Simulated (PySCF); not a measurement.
The cost of calculations on C2H8O4Si

C2H8O4Si has 15 atoms, and is taken here as neutral and with spin multiplicity 1. A run at the CCSD(T)/def2-SVP level (142 basis functions) needed 2.1 min in PySCF, on 8 threads of an Intel Xeon Platinum 8488C (Sapphire Rapids).

Neighbour distances: Si–O 1.62 to 1.64 Å, C–C 1.40 Å, O–H 0.96 Å, C–H 1.08 to 1.32 Å. No bond of normal length joins SiH3O4 and C2H5, which come within 1.36 Å. The geometry comes from a search for a transition state. Single points, computed with PySCF 2.14.0. Settings: density fitting. Each one ran with 8 threads of an Intel Xeon Platinum 8488C (Sapphire Rapids).

Method     Basis                       Energy (hartree)  Correlation energy (hartree)  HOMO–LUMO gap (eV)  Dipole (D)  Wall time  Notes
PBE-D4     def2-TZVPP (340 functions)  −671.14513        –                             3.62                1.49        17 s
SVWN5      def2-TZVPP (340 functions)  −667.68385        –                             3.60                1.45        11 s
r²SCAN-D4  def2-TZVPP (340 functions)  −671.49801        –                             4.08                1.62        29 s
B3LYP-D4   def2-TZVPP (340 functions)  −671.75447        –                             5.49                1.76        17 s
PBE0-D4    def2-TZVPP (340 functions)  −671.17562        –                             5.96                1.77        16 s
ωB97M-V    def2-TZVPP (340 functions)  −671.56098        –                             10.40               1.90        71 s
B2PLYP     def2-TZVPP (340 functions)  −671.32688        –                             –                   –           17 s       11 frozen orbitals
MP2        def2-TZVPP (340 functions)  −670.49795        −1.43922                      –                   –           5.7 s      11 frozen orbitals
CCSD(T)    def2-SVP (142 functions)    −669.66754        −1.20773                      –                   –           2.1 min    11 frozen orbitals

With matching settings and hardware, r²SCAN-D4/def2-TZVPP took about 1.7 times as long as PBE-D4/def2-TZVPP, ωB97M-V/def2-TZVPP about 4.2 times and B2PLYP/def2-TZVPP about as long. No ratio to PBE-D4/def2-TZVPP is drawn for MP2/def2-TZVPP or CCSD(T)/def2-SVP, because of different settings or possibly different loads on the hosts.

The CCSD(T)/def2-SVP run was launched with:
    python input.py

Each time is the wall time of a single run on a shared host, where other jobs can slow it. Results belong to these settings; their convergence is not shown here.
